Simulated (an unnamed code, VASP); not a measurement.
# How long does HSE06 take for Ag33I32?

The system is a supercell of composition Ag33I32. A run at the HSE06 level (65 atoms, 1×1×1 shifted k mesh) finished in 4.2 min in the unnamed code, on one NVIDIA GB300 GPU and 8 threads of an Arm Neoverse V2.

Cell: 65 atoms, edges of 12.902 Å, angles of 90°, 33.04 Å³ per atom. Single point with forces, populations and analysis of states, run with the unnamed code. Settings: plane waves to 420 eV with PAW; a 1×1×1 shifted k mesh; spin-polarised; symmetry off. HSE06 took 4.2 min on one NVIDIA GB300 GPU and 8 threads of an Arm Neoverse V2. Result: largest force 0.150 eV/Å.

At one k point in this cell, the results of HSE06 may be off.

The cell is the same as above. Single point with forces, stress, populations and fields on a grid, run with VASP 6.6.1. Settings: plane waves to 400 eV with PAW (Ag, I); a 1×1×1 shifted k mesh; spin-polarised; symmetry off; PBEsol. Result: pressure 0.1 GPa, largest force 0.014 eV/Å.

A busy host probably lengthened the run of PBEsol.

The HSE06 run was launched with `dft run in.yaml --threads 8 --pin off --max-ram 118750MiB --runs-dir r --events-out ev --progress --plain --backend cuda --devices 0,`.

Each time is the wall time of a single run on a shared host, where other jobs can slow it. Other jobs may have used the GPU too. The times of the unnamed code are those of a development build of December 2026. With spin, its times can include a search for a lower state. The results hold for the settings shown, and need not be converged.
